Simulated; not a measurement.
# CH5BGeZn at 2 levels of theory: results, times and hardware

CH5BGeZn has 9 atoms, and is taken here as neutral and with spin multiplicity 1. A run at the r²SCAN-D4/def2-SVP level (116 basis functions) finished in 2.8 s, on 2 threads of an Arm Neoverse V1. Every run below took under ten seconds.

Neighbour distances include: Zn–Ge 2.39 Å, Ge–C 2.08 Å, B–C 1.53 Å, Ge–H 1.62 Å. Single points, computed with an electronic-structure code. Each run used 2 threads of an Arm Neoverse V1.
- r²SCAN-D4 (def2-SVP, 116 functions; no search from other starts): 2.8 s; energy −3921.67169 hartree
- HF (STO-3G, 51 functions): 2.6 s; energy −3873.63939 hartree

No cost ratio is given, since the runs differ in settings.

The r²SCAN-D4/def2-SVP run was launched with `dft run input.yaml --threads 2 --pin off --max-ram 4350MiB --events-out events.jsonl --progress --plain --runs-dir runs`.

Each time is the wall time of a single run on a host shared with other jobs, which makes it rough. The program was a development build of December 2026, and later builds may differ in speed. Unless noted, its times include a search for a lower state from other starts. The results hold for the settings shown, and need not be converged.
